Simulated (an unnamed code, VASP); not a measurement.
# The cost of calculations on Ba3AsN3

The system is a crystal of composition Ba3AsN3. A relaxation of cell and atoms at the r²SCAN+rVV10 level (7 atoms, 6×6×6 k mesh) took 1.8 min in the unnamed code, on 4 threads of an Arm Neoverse V1.

Starting cell: 7 atoms, space group R3m, edges of 6.116 Å, angles of 113.1°, 21.18 Å³ per atom. Relaxation of cell and atoms, computed with the unnamed code. Further output: fields on a grid. Settings: plane waves to 500 eV with PAW; a 6×6×6 k mesh; no spin polarisation. r²SCAN+rVV10 took 1.8 min on 4 threads of an Arm Neoverse V1. Result: relaxed volume 21.40 Å³/atom, gap 1.79 eV.

The cell is the same as at the start above. Single point with forces and stress, run with VASP 6.6.1. Settings: plane waves to 600 eV with PAW (As, Ba_sv, N); a 4×4×4 k mesh; no spin polarisation; PBEsol with 1 MPI rank on an AMD EPYC (Zen 5). Result: gap 1.54 eV, pressure 2.1 GPa, largest force 0.149 eV/Å.

The r²SCAN+rVV10 run was launched with `dft run input.yaml --threads 4 --pin off --max-ram 4608MiB --backend cpu --events-out ev --progress --plain --runs-dir out`.

Each time is the wall time of a single run on a shared host, where other jobs can slow it. The unnamed code was a development build of December 2026, and later builds may differ in speed. Gaps are read on the k mesh, which can miss the band edges. The results hold for the settings shown, and need not be converged.
